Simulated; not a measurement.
The cost of calculations on Si3H7Cl

Si3H7Cl has 11 atoms, and is taken here as neutral and with spin multiplicity 1. A run at the CCSD(T)/def2-TZVPP level (266 basis functions) needed 1.9 s, on one NVIDIA H100 GPU and 4 threads of an AMD EPYC 7R13 (Zen 3). Every run below took under ten seconds.

Neighbour distances: Si–Cl 2.07 Å, Si–Si 2.34 Å, Si–H 1.49 Å. The geometry need not be a minimum. Single points, run with an electronic-structure code.

Method     Basis                       Energy (hartree)  Correlation energy (hartree)  HOMO–LUMO gap (eV)  Wall time  Hardware                                            Notes
LDA        def2-TZVPP (266 functions)  −1327.93172       –                             –                   1.2 s      4 threads, AMD EPYC 7R13 (Zen 3)
PBE-D4     def2-TZVPP (266 functions)  −1332.32363       –                             –                   1.6 s      4 threads, AMD EPYC 7R13 (Zen 3)
B97M-V     def2-TZVPP (266 functions)  −1332.62811       –                             –                   7.0 s      4 threads, AMD EPYC 7R13 (Zen 3)
r²SCAN-D4  def2-TZVPP (266 functions)  −1332.85575       –                             –                   3.1 s      4 threads, AMD EPYC 7R13 (Zen 3)
B3LYP-D4   def2-TZVPP (266 functions)  −1333.06875       –                             –                   2.5 s      4 threads, AMD EPYC 7R13 (Zen 3)
PBE0-D4    def2-TZVPP (266 functions)  −1332.45347       –                             6.94                2.9 s      4 threads, AMD EPYC 7R13 (Zen 3)
ωB97M-V    def2-TZVPP (266 functions)  −1332.85554       –                             –                   6.5 s      4 threads, AMD EPYC 7R13 (Zen 3)
PBE-QIDH   def2-TZVPP (266 functions)  −1332.10442       –                             –                   4.8 s      4 threads, AMD EPYC 7R13 (Zen 3)                    20 frozen orbitals
MP2        def2-QZVPP (490 functions)  −1331.11551       −0.61508                      –                   2.0 s      1 × NVIDIA H100 + 4 threads, AMD EPYC 7R13 (Zen 3)  20 frozen orbitals
RPA@PBE    def2-TZVPP (266 functions)  −1331.47471       −1.07801                      –                   3.7 s      4 threads, AMD EPYC 7R13 (Zen 3)                    20 frozen orbitals
CCSD(T)    def2-TZVPP (266 functions)  −1331.12963       −0.66882                      –                   1.9 s      1 × NVIDIA H100 + 4 threads, AMD EPYC 7R13 (Zen 3)  20 frozen orbitals

At the same numerical settings on the same kind of machine, ωB97M-V/def2-TZVPP took about 4.0 times as long as PBE-D4/def2-TZVPP, PBE-QIDH/def2-TZVPP about 3.0 times and RPA@PBE/def2-TZVPP about 2.3 times. No ratio to PBE-D4/def2-TZVPP is drawn for MP2/def2-QZVPP or CCSD(T)/def2-TZVPP, since the runs differ in hardware or settings.

Neighbour distances at the start: Si–Cl 2.07 Å, Si–Si 2.34 Å, Si–H 1.49 Å. Geometry optimisation, computed with an electronic-structure code. Settings: def2-TZVP (190 functions). PBE0-D4 took 4.8 s on one NVIDIA H100 GPU and 4 threads of an AMD EPYC 7R13 (Zen 3). Result: energy −1332.45221 hartree, dipole 1.31 D.

The CCSD(T)/def2-TZVPP run was launched with:
    dft run in.yaml --threads 4 --pin off --events-out ev --progress --plain --max-ram 46080MiB --backend cuda --devices 0, --max-vram 37GiB

Each time is the wall time of a single run on a shared host, where other jobs can slow it. Other jobs may have used the GPU too. The program was a development build of December 2026, and later builds may differ in speed. Unless noted, its times include a search for a lower state from other starts. Results belong to these settings; their convergence is not shown here.
